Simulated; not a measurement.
What PBE and PBE0 cost for Rb4H4

Rb4H4 has 8 atoms, and is taken here with a charge of −1 and with spin multiplicity 2. A run at the PBE0-D4/def2-TZVPD level (168 basis functions) took 11 s, on 4 threads of an Arm Neoverse V1, building on an earlier run.

Neighbour distances: Rb–Rb 4.01 to 5.40 Å, Rb–H 2.58 to 2.94 Å. Single points, run with an electronic-structure code. Settings: def2-TZVPD (168 functions); unrestricted; no search from other starts; core potential; started from an earlier run. Hardware for each run: 4 threads of an Arm Neoverse V1.

Method     Energy (hartree)  Wall time
PBE-D4     −98.73757         6.5 s
r²SCAN-D4  −98.79105         15 s
PBE0-D4    −98.73504         11 s

No ratio to PBE-D4 is drawn for r²SCAN-D4 or PBE0-D4, because of a start from an earlier run. The highest filled level lies above zero in at least one run, where the extra charge is then held only by the finite basis.

The PBE0-D4 run was launched with:
    dft run in.yaml --threads 4 --pin off --events-out ev --progress --plain --max-ram 3916MiB

Each time is the wall time of a single run on a host shared with other jobs, which makes it rough. The times of the program are those of a development build of December 2026. The results hold for the settings shown, and need not be converged.
